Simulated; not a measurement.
How long does r²SCANh take for SiH5O3Cl?

SiH5O3Cl has 10 atoms, and is taken here as neutral and with spin multiplicity 1. A geometry optimisation at the r²SCANh-D4/6-31G* level (93 basis functions) took 82 s, on 2 threads of an Arm Neoverse V1. Every run below took under five minutes.

Neighbour distances at the start: Si–Cl 2.11 Å, Si–O 1.63 Å, O–H 0.96 Å, H–H 0.69 Å. No bond of normal length joins SiH3O3Cl and H2, which come within 2.37 Å. Geometry optimisation, computed with an electronic-structure code. Settings: 6-31G* (93 functions). r²SCANh-D4 took 82 s on 2 threads of an Arm Neoverse V1. Result: energy −978.30954 hartree, dipole 0.36 D.

Neighbour distances at the start: Si–Cl 2.11 Å, Si–O 1.64 to 1.65 Å, O–H 0.96 to 0.97 Å, H–H 0.72 Å. No bond of normal length joins SiH3O3Cl and H2, which come within 2.24 Å. Geometry optimisation, computed with an electronic-structure code. Settings: def2-SVP (103 functions). r²SCAN-D4 took 50 s on 4 threads of an Arm Neoverse V2. Result: energy −977.96412 hartree, dipole 1.95 D.

The r²SCANh-D4/6-31G* run was launched with:
    dft run input.yaml --threads 2 --pin off --max-ram 3072MiB --backend cpu --events-out ev --progress --plain --runs-dir out

Each time is the wall time of a single run on a host shared with other jobs, which makes it rough. The program was a development build of December 2026, and later builds may differ in speed. Unless noted, its times include a search for a lower state from other starts. The results hold for the settings shown, and need not be converged.
